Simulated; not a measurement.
# Timings for Li5: PBE, CCSD(T) and more

Li5 has 5 atoms, and is taken here with a charge of −1 and with spin multiplicity 1. A run at the CCSD(T)/def2-TZVPD level (85 basis functions) took 5.5 s, on 4 threads of an Intel Xeon Platinum 8488C (Sapphire Rapids), building on an earlier run. Every run below took under ten seconds.

Neighbour distances: Li–Li 2.71 to 3.11 Å. Single points, computed with an electronic-structure code. Settings: def2-TZVPD (85 functions). Each run used 4 threads of an Intel Xeon Platinum 8488C (Sapphire Rapids).

| Method | Energy (hartree) | Correlation energy (hartree) | HOMO–LUMO gap (eV) | Wall time | Notes |
| --- | --- | --- | --- | --- | --- |
| PBE | −37.46636 | – | – | 0.70 s | no search from other starts; started from an earlier run |
| r²SCAN | −37.54443 | – | 0.06 | 1.5 s | no search from other starts; started from an earlier run |
| PBE0 | −37.48425 | – | 0.82 | 1.3 s |  |
| CCSD(T) | −37.47618 | −0.27934 | – | 5.5 s | no frozen orbitals; no search from other starts; started from an earlier run |

No ratio to PBE is drawn for r²SCAN, PBE0 or CCSD(T), because of different settings or a start from an earlier run. The highest filled level lies above zero in at least one run, where the extra charge is then held only by the finite basis.

The CCSD(T) run was launched with `dft run in.yaml --threads 4 --pin off --events-out ev --progress --plain --max-ram 3916MiB`.

Each time is the wall time of a single run on a shared host, where other jobs can slow it. The times of the program are those of a development build of December 2026. Unless noted, its times include a search for a lower state from other starts. The results hold for the settings shown, and need not be converged.
